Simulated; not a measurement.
The cost of calculations on Al2NH

Al2NH has 4 atoms, and is taken here as neutral and with spin multiplicity 3, which need not be its ground state. A run at the CCSDT(Q)/cc-pVDZ level (55 basis functions) took 3.3 min, on 1 thread of an Arm Neoverse V2. Every run below took under five minutes.

Neighbour distances: Al–Al 2.57 Å, Al–N 1.70 Å, N–H 1.01 Å. Single points, run with an electronic-structure code. Each run used 1 thread of an Arm Neoverse V2.

Method               Basis                   Energy (hartree)  Correlation energy (hartree)  Dipole (D)  Wall time  Notes
PBE                  cc-pVDZ (55 functions)  −539.77246        –                             –           6.5 s      unrestricted
r²SCAN               cc-pVDZ (55 functions)  −540.01934        –                             2.66        17 s       unrestricted; also forces
HF                   cc-pVDZ (55 functions)  −538.77615        –                             –           8.0 s      unrestricted
B3LYP                cc-pVDZ (55 functions)  −540.13916        –                             –           8.0 s      unrestricted
HSE06                cc-pVDZ (55 functions)  −539.79467        –                             –           7.5 s      unrestricted
PBE0                 cc-pVDZ (55 functions)  −539.80835        –                             2.55        6.5 s      unrestricted; also forces
B2PLYP               cc-pVDZ (55 functions)  −539.80407        –                             –           9.5 s      11 frozen orbitals; unrestricted
MP2                  cc-pVDZ (55 functions)  −538.99416        −0.22690                      –           13 s       11 frozen orbitals; restricted open-shell; also forces
RPA@PBE              cc-pVDZ (55 functions)  −539.19772        −0.47420                      –           7.5 s      11 frozen orbitals; unrestricted
FIC-NEVPT4(SD)(4,6)  STO-3G (24 functions)   −532.21642        –                             –           2.1 s      frozen core; restricted open-shell
BCCD(T)              cc-pVDZ (55 functions)  −539.06543        −0.31145                      –           36 s       11 frozen orbitals; restricted open-shell
CCSDT(Q)             cc-pVDZ (55 functions)  −539.06981        −0.31583                      –           3.3 min    11 frozen orbitals; restricted open-shell

No ratio to PBE/cc-pVDZ is drawn for the higher levels, because of different settings or searches for a lower state. Some correlated runs don't start from the lowest Hartree–Fock determinant. ⟨S²⟩ of the unrestricted determinant reaches 2.38, against 2.00 for a pure spin state. The T1 diagnostic reaches 0.079, so coupled cluster is less dependable here than usual.

The CCSDT(Q)/cc-pVDZ run was launched with:
    dft run in.yaml --threads 1 --pin off --events-out ev --progress --plain --max-ram 2393MiB

Times are wall-clock times, each measured once on a host shared with other jobs, which makes it rough. The times of the program are those of a development build of December 2026. Unless noted, its times include a search for a lower state from other starts. The results hold for the settings shown, and need not be converged.
